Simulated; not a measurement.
# How long does CCSD(T) take for Si2SbHBrF?

Si2SbHBrF (SMILES F[SiH](Br)[Sb]=[Si]) has 6 atoms, and is taken here as neutral and with spin multiplicity 1. A run at the CCSD(T)/def2-SVP level (113 basis functions) needed 9.6 s, on 2 threads of an Intel Xeon 6975P-C (Granite Rapids).

Neighbour distances: Si–Sb 2.45 to 2.51 Å, Si–Br 2.22 Å, Si–F 1.71 Å, Si–H 1.49 Å. Single points, computed with an electronic-structure code. Settings: core potential. Each run used 2 threads of an Intel Xeon 6975P-C (Granite Rapids).

| Method | Basis | Energy (hartree) | Correlation energy (hartree) | Wall time | Notes |
| --- | --- | --- | --- | --- | --- |
| MP2 | def2-TZVPP (227 functions) | −3490.78503 | −1.08603 | 7.2 s | 24 frozen orbitals |
| CCSD(T) | def2-SVP (113 functions) | −3489.79446 | −0.75315 | 9.6 s | 24 frozen orbitals |

No cost ratio is given, since the runs differ in settings.

Another geometry was used too. Neighbour distances: Si–Sb 2.46 to 2.50 Å, Si–Br 2.26 Å, Si–F 1.61 Å, Si–H 1.45 Å. Single point, computed with an electronic-structure code. Settings: def2-SVP (113 functions); no search from other starts; core potential. r²SCAN-D4 took 1.3 s on 2 threads of an Intel Xeon 6975P-C (Granite Rapids). Result: energy −3493.32642 hartree, HOMO–LUMO gap 1.87 eV.

The CCSD(T)/def2-SVP run was launched with `dft run input.yaml --threads 2 --pin off --max-ram 4350MiB --events-out events.jsonl --progress --plain --runs-dir runs`.

Times are wall-clock times, each measured once on a host shared with other jobs, which makes it rough. The times of the program are those of a development build of December 2026. Unless noted, its times include a search for a lower state from other starts. Results belong to these settings; their convergence is not shown here.
